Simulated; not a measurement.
# Timings for CH5AlO2Si: BLYP, CCSD(T) and more

CH5AlO2Si (SMILES [OH][Al]1[CH2][SiH]1O) has 10 atoms, and is taken here as neutral and with spin multiplicity 1. A run at the CCSD(T)/def2-TZVPP level (247 basis functions) finished in 30 s, on 4 threads of an Intel Xeon 6975P-C (Granite Rapids). Every run below took under a minute.

Neighbour distances include: Al–Si 2.32 Å, Si–O 1.65 Å, Al–O 1.69 Å, Si–C 1.90 Å. Single points, computed with an electronic-structure code. Each run used 4 threads of an Intel Xeon 6975P-C (Granite Rapids).

| Method | Basis | Energy (hartree) | Correlation energy (hartree) | HOMO–LUMO gap (eV) | Dipole (D) | Wall time | Notes |
| --- | --- | --- | --- | --- | --- | --- | --- |
| BLYP-D4 | def2-TZVPP (247 functions) | −723.61761 | – | 3.15 | – | 1.1 s |  |
| revPBE-D4 | def2-TZVPP (247 functions) | −723.48975 | – | 3.16 | – | 1.1 s |  |
| B97M-V | def2-TZVPP (247 functions) | −723.46991 | – | 3.45 | – | 3.3 s |  |
| r²SCAN-D4 | def2-TZVPP (247 functions) | −723.49914 | – | 3.52 | 0.91 | 2.1 s | also forces |
| HSE06-D4 | def2-TZVPP (247 functions) | −723.18461 | – | 4.14 | – | 1.7 s |  |
| PBE0-D4 | def2-TZVPP (247 functions) | −723.20657 | – | 4.90 | – | 1.5 s |  |
| r²SCAN0-D4 | def2-TZVPP (247 functions) | −723.46216 | – | 5.14 | – | 2.2 s |  |
| B2PLYP | def2-TZVPP (247 functions) | −723.27652 | – | – | – | 2.7 s | 13 frozen orbitals |
| MP2 | def2-QZVPP (461 functions) | −722.44619 | −0.91096 | – | – | 11 s | 13 frozen orbitals |
| RPA@PBE | def2-TZVPP (247 functions) | −722.81018 | −1.36445 | – | – | 4.5 s | 13 frozen orbitals |
| CCSD(T) | def2-TZVPP (247 functions) | −722.42019 | −0.91025 | – | – | 30 s | 13 frozen orbitals |

On like hardware and at like settings, B2PLYP/def2-TZVPP took about 2.6 times as long as BLYP-D4/def2-TZVPP, RPA@PBE/def2-TZVPP about 4.2 times and CCSD(T)/def2-TZVPP about 29 times. No ratio to BLYP-D4/def2-TZVPP is drawn for r²SCAN-D4/def2-TZVPP or MP2/def2-QZVPP, since the runs differ in settings.

The CCSD(T)/def2-TZVPP run was launched with `dft run in.yaml --threads 4 --pin off --events-out ev --progress --plain --max-ram 10444MiB`.

Each time is the wall time of a single run on a shared host, where other jobs can slow it. The times of the program are those of a development build of December 2026. Unless noted, its times include a search for a lower state from other starts. The results hold for the settings shown, and need not be converged.
